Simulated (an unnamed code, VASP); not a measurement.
# The cost of calculations on FePt

The system is a crystal of composition FePt. A run at the HSE06 level (2 atoms, 6×6×6 k mesh) took 66 s in the unnamed code, on 1 thread of an Intel Xeon 6975P-C (Granite Rapids).

Cell: 2 atoms, space group Pm-3m, edges of 3.059 Å, angles of 90°, 14.32 Å³ per atom. Single points with forces and stress, run with the unnamed code. Each run used 1 thread of an Intel Xeon 6975P-C (Granite Rapids).

| Method | Basis | k mesh | Gap (eV) | Pressure (GPa) | Net moment (μB) | Wall time | Notes |
| --- | --- | --- | --- | --- | --- | --- | --- |
| PBE | PAW, 420 eV | 14×14×14 | none | −14.6 | – | 1.8 s | no spin polarisation |
| r²SCAN | PAW, 500 eV | 14×14×14 | none | −20.8 | – | 5.0 s | no spin polarisation |
| HSE06 | PAW, 420 eV | 6×6×6 | none | 2.6 | 3.93 | 66 s | spin-polarised; also populations |

No ratio to PBE is drawn for r²SCAN or HSE06, since the runs differ in settings.

The cell is the same as above. Single points with populations, run with VASP 6.6.1. Settings: plane waves to 520 eV with PAW (Fe, Pt); spin-polarised.

| Method | k mesh | Gap (eV) | Pressure (GPa) | Net moment (μB) | Hardware | Notes |
| --- | --- | --- | --- | --- | --- | --- |
| PBE | 14×14×14 | none | −14.8 | 0.00 | 1 MPI rank, Intel Xeon 6975P-C (Granite Rapids) | also fields on a grid |
| r²SCAN | 14×14×14 | none | −1.7 | 3.64 | 1 MPI rank, AMD EPYC 7R13 (Zen 3) | also fields on a grid |
| HSE06 | 6×6×6 | none | 2.5 | 3.93 | 4 MPI ranks, Intel Xeon Platinum 8559C (Emerald Rapids) |  |

Starting cell: 2 atoms, space group Pm-3m, edges of 3.044 Å, angles of 90°, 14.11 Å³ per atom. Relaxations of cell and atoms, computed with the unnamed code. Further output: populations. Settings: an 18×18×18 k mesh; spin-polarised.

| Method | Basis | Relaxed volume (Å³/atom) | Gap (eV) | Net moment (μB) | Wall time | Hardware | Notes |
| --- | --- | --- | --- | --- | --- | --- | --- |
| PBE | PAW, 420 eV | 14.31 | none | 3.44 | 42 s | 1 thread, Intel Xeon 6975P-C (Granite Rapids) |  |
| r²SCAN | PAW, 500 eV | 14.19 | none | 3.62 | 3.8 min | 1 thread, Arm Neoverse V1 | also fields on a grid |

No ratio is drawn from the two times, since the runs differ in hardware and settings.

The HSE06 (unnamed code) run was launched with `dft run input.yaml --threads 1 --pin off --max-ram 2560MiB --backend cpu --events-out ev --progress --plain --runs-dir out`.

Times are wall-clock times, each measured once on a host shared with other jobs, which makes it rough. The unnamed code was a development build of December 2026, and later builds may differ in speed. With spin, its times can include a search for a lower state. Some runs may not have reached the lowest state. Results belong to these settings; their convergence is not shown here.
